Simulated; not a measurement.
# Timings for NaCd35S35: PBE, HSE06 and more

The system is a supercell of composition NaCd35S35 with a charge of +1 per cell. A run at the HSE06 level (71 atoms, 1×1×1 shifted k mesh) finished in 32 s, on one NVIDIA H100 GPU and 4 threads of an AMD EPYC 7R13 (Zen 3), building on an earlier run. Every run below took under a minute.

Cell: 71 atoms, edges of 12.492, 12.492 and 13.535 Å, angles of 90°, 90° and 120°, 25.76 Å³ per atom. Single points with forces, run with an electronic-structure code. Settings: no spin polarisation. Each run used one NVIDIA H100 GPU and 4 threads of an AMD EPYC 7R13 (Zen 3).

| Method | Basis | k mesh | Gap (eV) | Largest force (eV/Å) | Wall time | Notes |
| --- | --- | --- | --- | --- | --- | --- |
| PBE | PAW (an earlier set), 420 eV | 2×2×2 shifted | 1.85 | 0.037 | 15 s | started from an earlier run; also populations and analysis of states |
| r²SCAN | PAW (an earlier set), 500 eV | 1×1×1 shifted | 2.71 | 0.072 | 4.1 s |  |
| HSE06 | PAW (an earlier set), 420 eV | 1×1×1 shifted | 3.34 | 0.090 | 32 s | started from an earlier run; also populations and analysis of states |

No ratio to PBE is drawn for r²SCAN or HSE06, since the runs differ in settings.

Each time is the wall time of a single run on a host shared with other jobs, which makes it rough. Other jobs may have used the GPU too. The program was a development build of December 2026, and later builds may differ in speed. Gaps lie between the cell's highest filled and lowest empty level on the k mesh. The results hold for the settings shown, and need not be converged.
